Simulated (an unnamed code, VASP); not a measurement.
# How long does r²SCAN take for SrPd3Se4?

The system is a crystal of composition SrPd3Se4. A relaxation of cell and atoms at the r²SCAN+rVV10 level (8 atoms, 4×4×4 k mesh) needed 33 min in VASP, with 1 MPI rank on an AMD EPYC (Zen 5).

Starting cell: 8 atoms, space group P-43m, edges of 5.878 Å, angles of 90°, 25.39 Å³ per atom. Relaxation of cell and atoms, computed with VASP 6.6.1. Settings: plane waves to 550 eV with PAW (Pd, Se, Sr_sv); a 4×4×4 k mesh; no spin polarisation. r²SCAN+rVV10 took 33 min with 1 MPI rank on an AMD EPYC (Zen 5). Result: relaxed volume 25.88 Å³/atom, no gap.

The time of r²SCAN+rVV10 includes a first relaxation with PBE, which took 4.7 min.

Starting cell: 8 atoms, space group P1, edges of 5.772, 5.906 and 5.847 Å, angles of 91.4°, 90.2° and 90.1°, 24.91 Å³ per atom. Relaxation of cell and atoms, run with the unnamed code. Settings: plane waves to 420 eV with PAW; a 4×4×4 k mesh; no spin polarisation; PBEsol. Result: relaxed volume 21.14 Å³/atom, no gap.

Each step of the r²SCAN+rVV10 run was launched with `mpirun -np 1 vasp_std > vasp.out`.

Times are wall-clock times, each measured once on a shared host, where other jobs can slow it. The unnamed code was a development build of December 2026. Results belong to these settings; their convergence is not shown here.
